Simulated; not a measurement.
# Timings for Sn3Ge: PBE, HSE06 and more

The system is a crystal of composition Sn3Ge. A run at the HSE06 level (4 atoms, 6×6×6 k mesh) needed 4.3 min, on 1 thread of an Intel Xeon Platinum 8259CL (Cascade Lake). Every run below took under five minutes.

Cell: 4 atoms, space group Pm-3m, edges of 4.686 Å, angles of 90°, 25.72 Å³ per atom. Single points with forces and stress, run with an electronic-structure code. Settings: no spin polarisation.

| Method | Basis | k mesh | Gap (eV) | Pressure (GPa) | Wall time | Hardware | Notes |
| --- | --- | --- | --- | --- | --- | --- | --- |
| PBE | PAW, 420 eV | 6×6×6 | none | −0.2 | 1.9 s | 1 thread, Intel Xeon 6975P-C (Granite Rapids) |  |
| r²SCAN | PAW, 500 eV | 10×10×10 | none | −1.0 | 30 s | 1 thread, Intel Xeon Platinum 8259CL (Cascade Lake) | also fields on a grid |
| HSE06 | PAW, 420 eV | 6×6×6 | none | −1.8 | 4.3 min | 1 thread, Intel Xeon Platinum 8259CL (Cascade Lake) |  |

No ratio to PBE is drawn for r²SCAN or HSE06, since the runs differ in hardware or settings.

The starting cell is the same as above. Relaxations of cell and atoms, computed with an electronic-structure code. Settings: a 10×10×10 k mesh; no spin polarisation. Hardware for each run: 1 thread of an Intel Xeon at 2.7 GHz.

| Method | Basis | Relaxed volume (Å³/atom) | Gap (eV) | Wall time |
| --- | --- | --- | --- | --- |
| PBE | PAW, 420 eV | 25.95 | none | 38 s |
| r²SCAN | PAW, 500 eV | 25.23 | none | 83 s |

No ratio is drawn from the two times, since the runs differ in settings.

The HSE06 run was launched with `dft run input.yaml --threads 1 --pin off --max-ram 2560MiB --backend cpu --events-out ev --progress --plain --runs-dir out`.

Each time is the wall time of a single run on a shared host, where other jobs can slow it. The program was a development build of December 2026, and later builds may differ in speed. Results belong to these settings; their convergence is not shown here.
